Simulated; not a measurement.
The cost of calculations on AlBO3

The system is a crystal of composition AlBO3. A run at the HSE06 level (10 atoms, 6×6×4 k mesh) finished in 2.9 min, on 4 threads of an Arm Neoverse V2. Every run below took under five minutes.

Cell: 10 atoms, space group Cm, edges of 5.361, 5.361 and 6.759 Å, angles of 118.8°, 118.8° and 30.3°, 8.50 Å³ per atom. Single points with forces, stress and bands on a path, computed with an electronic-structure code. Settings: no spin polarisation. Each run used 4 threads of an Arm Neoverse V2.

Method  Basis        k mesh   Gap (eV)  Pressure (GPa)  Largest force (eV/Å)  Wall time  Notes
PBE     PAW, 420 eV  10×10×4  4.43      6.3             0.253                 12 s
r²SCAN  PAW, 500 eV  10×10×4  5.06      0.0             0.004                 22 s
HSE06   PAW, 420 eV  6×6×4    6.16      −1.2            0.139                 2.9 min    also fields on a grid
PBE0    PAW, 420 eV  6×6×4    6.92      −1.3            0.135                 2.8 min

No ratio to PBE is drawn for r²SCAN, HSE06 or PBE0, since the runs differ in settings.

Starting cell: 10 atoms, space group Cm, edges of 5.401, 5.401 and 6.825 Å, angles of 118.6°, 118.6° and 30.4°, 8.75 Å³ per atom. Relaxation of cell and atoms, computed with an electronic-structure code. Further output: fields on a grid. Settings: plane waves to 500 eV with PAW; an 8×8×4 k mesh; no spin polarisation. r²SCAN took 85 s on 4 threads of an Arm Neoverse V2. Result: relaxed volume 8.50 Å³/atom, gap 5.06 eV.

The HSE06 run was launched with:
    dft run input.yaml --threads 4 --pin off --max-ram 6451MiB --backend cpu --events-out ev --progress --plain --runs-dir out

Times are wall-clock times, each measured once on a shared host, where other jobs can slow it. The times of the program are those of a development build of December 2026. Gaps are read on the k mesh, which can miss the band edges. The results hold for the settings shown, and need not be converged.
